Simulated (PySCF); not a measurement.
# C15H19BrO at 3 levels of theory: results, times and hardware

C15H19BrO (SMILES Cc1ccc(C2(C)CCC(=CBr)C2C)c(O)c1) has 36 atoms, and is taken here as neutral and with spin multiplicity 1. An NMR calculation at the B3LYP/pcSseg-1 level (408 basis functions) needed 6.5 min in PySCF, on 1 thread of an Intel Xeon Platinum 8375C (Ice Lake). Every run below took under ten minutes.

Neighbour distances include: C–Br 1.90 Å, C–O 1.37 Å, C–C 1.32 to 1.55 Å, O–H 0.96 Å. NMR calculations, computed with PySCF 2.14.0 (with in-house routines). Settings: pcSseg-1 (408 functions); density fitting. Each run used 1 thread of an Intel Xeon Platinum 8375C (Ice Lake).

| Method | Mean C shielding (ppm) | Mean H shielding (ppm) | HOMO–LUMO gap (eV) | Wall time |
| --- | --- | --- | --- | --- |
| PBE | 93.5 | 28.55 | 4.36 | 7.4 min |
| B3LYP | 91.4 | 28.77 | 5.88 | 6.5 min |
| PBE0 | 97.4 | 28.63 | 6.28 | 4.2 min |

No ratio to PBE is drawn for B3LYP or PBE0, because of possibly different loads on the hosts.

Times are wall-clock times, each measured once on a shared host, where other jobs can slow it. The results hold for the settings shown, and need not be converged.
